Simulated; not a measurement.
# What LDA and CCSD(T) cost for C3H5ClOS

C3H5ClOS (SMILES COC(=S)CCl) has 11 atoms, and is taken here as neutral and with spin multiplicity 1. A run at the CCSD(T)/def2-TZVPP level (278 basis functions) finished in 7.0 min, on 4 threads of an Arm Neoverse V1.

Neighbour distances include: C–Cl 1.79 Å, C–S 1.62 Å, C–O 1.32 to 1.42 Å, C–C 1.50 Å. Single points, run with an electronic-structure code. Hardware for each run: 4 threads of an Arm Neoverse V1.

| Method | Basis | Energy (hartree) | Correlation energy (hartree) | HOMO–LUMO gap (eV) | Dipole (D) | Wall time | Notes |
| --- | --- | --- | --- | --- | --- | --- | --- |
| LDA | def2-TZVPP (278 functions) | −1046.54675 | – | 2.50 | – | 2.3 s |  |
| revPBE-D4 | def2-TZVPP (278 functions) | −1050.83890 | – | 2.60 | – | 3.7 s |  |
| B97M-V | def2-TZVPP (278 functions) | −1050.77881 | – | 3.05 | – | 15 s |  |
| r²SCAN-D4 | def2-TZVPP (278 functions) | −1050.85776 | – | 2.91 | 3.87 | 8.0 s | also forces |
| BHLYP-D4 | def2-TZVPP (278 functions) | −1050.91149 | – | 6.83 | – | 6.0 s |  |
| HSE06-D4 | def2-TZVPP (278 functions) | −1050.48974 | – | 3.91 | – | 6.0 s |  |
| PBE0-D4 | def2-TZVPP (278 functions) | −1050.51532 | – | 4.69 | – | 6.5 s |  |
| PBE-QIDH | def2-TZVPP (278 functions) | −1050.30696 | – | – | – | 12 s | 14 frozen orbitals |
| MP2 | def2-QZVPP (518 functions) | −1049.68744 | −1.18293 | – | – | 62 s | 14 frozen orbitals |
| RPA@PBE | def2-TZVPP (278 functions) | −1050.17292 | −1.77463 | – | – | 8.5 s | 14 frozen orbitals |
| CCSD(T) | def2-TZVPP (278 functions) | −1049.67118 | −1.19933 | – | – | 7.0 min | 14 frozen orbitals |

With matching settings and hardware, PBE-QIDH/def2-TZVPP took about 5.1 times as long as LDA/def2-TZVPP, RPA@PBE/def2-TZVPP about 3.7 times and CCSD(T)/def2-TZVPP about 190 times. No ratio to LDA/def2-TZVPP is drawn for r²SCAN-D4/def2-TZVPP or MP2/def2-QZVPP, since the runs differ in settings.

The CCSD(T)/def2-TZVPP run was launched with `dft run in.yaml --threads 4 --pin off --events-out ev --progress --plain --max-ram 10444MiB`.

Times are wall-clock times, each measured once on a shared host, where other jobs can slow it. The times of the program are those of a development build of December 2026. Unless noted, its times include a search for a lower state from other starts. Results belong to these settings; their convergence is not shown here.
